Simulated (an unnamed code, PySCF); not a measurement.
What RPA@PBE cost for B3NH7

B3NH7 (SMILES B[BH2-]NB) has 11 atoms, and is taken here with a charge of −1 and with spin multiplicity 1. A run at the RPA@PBE/aug-cc-pVTZ level (345 basis functions) finished in 63 s in the unnamed code, on 4 threads of an Arm Neoverse V1.

Neighbour distances: B–N 1.36 to 1.57 Å, B–B 1.68 Å, N–H 1.01 Å, B–H 1.19 to 1.25 Å. Single point, run with the unnamed code. Settings: aug-cc-pVTZ (345 functions). RPA@PBE (4 frozen orbitals) took 63 s on 4 threads of an Arm Neoverse V1. Result: energy −133.62275 hartree, correlation energy −1.03215 hartree.

Neighbour distances: B–N 1.36 to 1.57 Å, B–B 1.68 Å, N–H 1.01 Å, B–H 1.19 to 1.25 Å. NMR calculation with field gradients and fields on a grid, computed with PySCF 2.14.0 (with in-house routines). Settings: pcSseg-1 (103 functions); density fitting; PBE0. Result: mean H shielding 25.69 ppm, HOMO–LUMO gap 5.02 eV.

The RPA@PBE/aug-cc-pVTZ run was launched with:
    dft run input.yaml --threads 4 --pin off --max-ram 10800MiB --backend cpu --events-out ev --progress --plain --runs-dir out

Each time is the wall time of a single run on a shared host, where other jobs can slow it. The unnamed code was a development build of December 2026, and later builds may differ in speed. Unless noted, its times include a search for a lower state from other starts. Results belong to these settings; their convergence is not shown here.
